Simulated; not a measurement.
# C5H14NNbO3: results and run times by method

C5H14NNbO3 has 24 atoms, and is taken here with a charge of +1 and with spin multiplicity 2. A run at the B2PLYP/def2-TZVP level (403 basis functions) needed 4.7 s, on one NVIDIA H100 GPU and 2 threads of an AMD EPYC 7R13 (Zen 3), building on an earlier run. Every run below took under a minute.

Neighbour distances include: Nb–O 1.91 Å, Nb–N 1.77 Å, C–O 1.40 Å, C–N 1.43 Å. Single points, computed with an electronic-structure code. Settings: def2-TZVP (403 functions); unrestricted; no search from other starts; density fitting; core potential. Each run used one NVIDIA H100 GPU and 2 threads of an AMD EPYC 7R13 (Zen 3).

| Method | Energy (hartree) | Wall time | Notes |
| --- | --- | --- | --- |
| PBE-D4 | −535.89035 | 7.5 s | started from an earlier run |
| r²SCAN-D4 | −536.19149 | 8.0 s | started from an earlier run |
| PBE0-D4 | −535.85529 | 5.5 s |  |
| r²SCAN0-D4 | −536.06134 | 5.5 s | started from an earlier run |
| ωB97M-V | −536.09668 | 10 s | started from an earlier run |
| B2PLYP | −535.91707 | 4.7 s | 9 frozen orbitals; started from an earlier run |

No ratio to PBE-D4 is drawn for the higher levels, because of different settings or a start from an earlier run.

The B2PLYP run was launched with `dft run in.yaml --threads 2 --pin off --events-out ev --progress --plain --max-ram 20480MiB --backend cuda --devices 0, --max-vram 18GiB`.

Each time is the wall time of a single run on a shared host, where other jobs can slow it. Other jobs may have used the GPU too. The times of the program are those of a development build of December 2026. The results hold for the settings shown, and need not be converged.
